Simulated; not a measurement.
# Mg63SiO64: results and run times by method

The system is a supercell of composition Mg63SiO64 with a charge of +1 per cell. A run at the HSE06 level (128 atoms, 1×1×1 k mesh) finished in 1.7 min, on one NVIDIA H100 GPU and 5 threads of an AMD EPYC 7R13 (Zen 3), building on an earlier run. Every run below took under five minutes.

Cell: 128 atoms, edges of 12.033 Å, angles of 60°, 9.63 Å³ per atom. Single points with forces, run with an electronic-structure code. Settings: spin-polarised; total moment held. Each run used one NVIDIA H100 GPU and 5 threads of an AMD EPYC 7R13 (Zen 3).
- PBE (plane waves to 420 eV with PAW (an earlier set); 2×2×2 shifted mesh; started from an earlier run; also populations, field gradients and analysis of states): 50 s; no gap, largest force 0.111 eV/Å, net moment 1.00 μB
- r²SCAN (plane waves to 500 eV with PAW (an earlier set); 1×1×1 mesh): 10 s; gap 0.05 eV, largest force 0.146 eV/Å, net moment 1.00 μB
- HSE06 (plane waves to 420 eV with PAW (an earlier set); 1×1×1 mesh; started from an earlier run; also populations, field gradients and analysis of states): 1.7 min; gap 0.24 eV, largest force 0.270 eV/Å, net moment 1.00 μB

No ratio to PBE is drawn for r²SCAN or HSE06, since the runs differ in settings. At one k point in this cell, the results of HSE06 may be off.

Each time is the wall time of a single run on a host shared with other jobs, which makes it rough. Other jobs may have used the GPU too. The times of the program are those of a development build of December 2026. With spin, its times can include a search for a lower state. Gaps lie between the cell's highest filled and lowest empty level on the k mesh. Results belong to these settings; their convergence is not shown here.
